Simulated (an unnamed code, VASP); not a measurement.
# How long does r²SCAN take for Pt6?

The system is an interface cell of composition Pt6. A relaxation of the atoms and part of the cell at the r²SCAN level (6 atoms, 21×21×6 k mesh) finished in 2.4 min in the unnamed code, on 4 threads of an Intel Xeon Platinum 8259CL (Cascade Lake).

Starting cell: 6 atoms, edges of 2.786, 2.786 and 13.648 Å, angles of 90°, 90° and 120°. Relaxation of the atoms and part of the cell, computed with the unnamed code. Further output: fields on a grid. Settings: plane waves to 500 eV with PAW (an earlier set); a 21×21×6 k mesh; no spin polarisation. r²SCAN took 2.4 min on 4 threads of an Intel Xeon Platinum 8259CL (Cascade Lake). Result: no gap.

Another structure of this composition: 6 atoms, edges of 2.807, 2.807 and 13.823 Å, angles of 90°, 90° and 120°. Single point with forces, stress and fields on a grid, run with VASP 6.6.1. Settings: plane waves to 400 eV with PAW (Pt); a 21×21×6 k mesh; no spin polarisation; PBE. Result: no gap.

The r²SCAN run was launched with `dft run input.yaml --threads 4 --pin off --max-ram 10240MiB --backend cpu --events-out ev --progress --plain --runs-dir out`.

Times are wall-clock times, each measured once on a host shared with other jobs, which makes it rough. The times of the unnamed code are those of a development build of December 2026. Results belong to these settings; their convergence is not shown here.
